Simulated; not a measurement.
# CHBClSn at 2 levels of theory: results, times and hardware

CHBClSn (SMILES [CH+]=[B][Sn][Cl]) has 5 atoms, and is taken here with a charge of +1 and with spin multiplicity 1. A run at the r²SCAN-D4/def2-SVP level (77 basis functions) finished in 2.1 s, on 1 thread of an Arm Neoverse V2. Every run below took under ten seconds.

Neighbour distances: Sn–Cl 2.30 Å, B–Sn 2.11 Å, B–C 1.33 Å, C–H 1.06 Å. Single points, computed with an electronic-structure code. Each one ran with 1 thread of an Arm Neoverse V2.
- r²SCAN-D4 (def2-SVP, 77 functions; no search from other starts; core potential): 2.1 s; energy −737.45377 hartree, HOMO–LUMO gap 1.49 eV
- HF (STO-3G, 47 functions): 2.3 s; energy −6479.87463 hartree

No ratio is drawn from the two times, since the runs differ in settings.

The r²SCAN-D4/def2-SVP run was launched with `dft run input.yaml --threads 1 --pin off --max-ram 2610MiB --events-out events.jsonl --progress --plain --runs-dir runs`.

Each time is the wall time of a single run on a shared host, where other jobs can slow it. The program was a development build of December 2026, and later builds may differ in speed. Unless noted, its times include a search for a lower state from other starts. Results belong to these settings; their convergence is not shown here.
